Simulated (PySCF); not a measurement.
# The cost of calculations on C5H13PSSi

C5H13PSSi (SMILES C[SiH2]P1CCSCC1) has 21 atoms, and is taken here as neutral and with spin multiplicity 1. An NMR calculation at the PBE0/pcSseg-1 level (222 basis functions) took 35 s in PySCF, on 1 thread of an Intel Xeon 6975P-C (Granite Rapids). Every run below took under a minute.

Neighbour distances include: Si–P 2.26 Å, C–S 1.82 Å, C–P 1.87 Å, Si–C 1.88 Å. NMR calculations, computed with PySCF 2.14.0 (with in-house routines). Settings: pcSseg-1 (222 functions); density fitting. Each run used 1 thread of an Intel Xeon 6975P-C (Granite Rapids).
- PBE0 (continuum solvent, tetrahydrofuran): 35 s; mean C shielding 163.1 ppm, mean H shielding 29.16 ppm, HOMO–LUMO gap 6.95 eV
- ωB97X-D: 45 s; mean C shielding 163.6 ppm, mean H shielding 29.44 ppm, HOMO–LUMO gap 10.34 eV

No cost ratio is given, since the runs differ in settings.

Times are wall-clock times, each measured once on a shared host, where other jobs can slow it. Results belong to these settings; their convergence is not shown here.
